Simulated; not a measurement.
# Timings for MgH2OCl: PBE, CCSD(T) and more

MgH2OCl has 5 atoms, and is taken here with a charge of +1 and with spin multiplicity 1. A run at the CCSD(T)/def2-TZVPP level (133 basis functions) took 15 s, on 2 threads of an Arm Neoverse V2. Every run below took under a minute.

Neighbour distances: Mg–Cl 2.11 Å, O–H 0.96 Å. No bond of normal length joins H2O and MgCl, which come within 2.99 Å. Single points, computed with an electronic-structure code. Settings: def2-TZVPP (133 functions). Each run used 2 threads of an Arm Neoverse V2.

| Method | Energy (hartree) | Correlation energy (hartree) | HOMO–LUMO gap (eV) | Wall time | Notes |
| --- | --- | --- | --- | --- | --- |
| PBE-D4 | −736.12912 | – | – | 2.6 s |  |
| r²SCAN-D4 | −736.42717 | – | – | 2.0 s |  |
| B3LYP-D4 | −736.56091 | – | – | 1.4 s |  |
| PBE0-D4 | −736.18338 | – | 2.19 | 1.2 s |  |
| ωB97M-V | −736.46140 | – | – | 4.6 s |  |
| CCSD(T) | −735.64920 | −0.67265 | – | 15 s | 7 frozen orbitals |

With matching settings and hardware, r²SCAN-D4 took about 0.79 times as long as PBE-D4, ωB97M-V about 1.8 times and CCSD(T) about 5.6 times. A ratio under one can come from fewer iterations or a quieter host.

The CCSD(T) run was launched with `dft run in.yaml --threads 2 --pin off --events-out ev --progress --plain --max-ram 4352MiB`.

Times are wall-clock times, each measured once on a host shared with other jobs, which makes it rough. The program was a development build of December 2026, and later builds may differ in speed. Unless noted, its times include a search for a lower state from other starts. Results belong to these settings; their convergence is not shown here.
